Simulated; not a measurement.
# How long does PBE0 take for Ga9Sb9H24?

Ga9Sb9H24 has 42 atoms, and is taken here as neutral and with spin multiplicity 1. A run at the PBE0-D4/def2-SVP level (642 basis functions) took 7.0 s, on one NVIDIA H100 GPU and 4 threads of an AMD EPYC 7R13 (Zen 3), building on an earlier run. Every run below took under a minute.

Neighbour distances: Ga–Sb 2.65 to 2.73 Å, Sb–H 1.70 Å, Ga–H 1.56 to 1.57 Å. Single points, run with an electronic-structure code. Settings: def2-SVP (642 functions); no search from other starts; density fitting; core potential; started from an earlier run. Each run used one NVIDIA H100 GPU and 4 threads of an AMD EPYC 7R13 (Zen 3).
- PBE-D4: 6.0 s; energy −19495.88701 hartree, HOMO–LUMO gap 3.29 eV
- r²SCAN-D4 (also forces): 10 s; energy −19499.32928 hartree, HOMO–LUMO gap 3.65 eV, dipole 2.69 D
- PBE0-D4: 7.0 s; energy −19496.40126 hartree, HOMO–LUMO gap 4.82 eV

No ratio to PBE-D4 is drawn for r²SCAN-D4 or PBE0-D4, because of different settings or a start from an earlier run.

The PBE0-D4 run was launched with `dft run in.yaml --threads 4 --pin off --events-out ev --progress --plain --max-ram 66560MiB --backend cuda --devices 0, --max-vram 37GiB`.

Times are wall-clock times, each measured once on a host shared with other jobs, which makes it rough. Other jobs may have used the GPU too. The times of the program are those of a development build of December 2026. The results hold for the settings shown, and need not be converged.
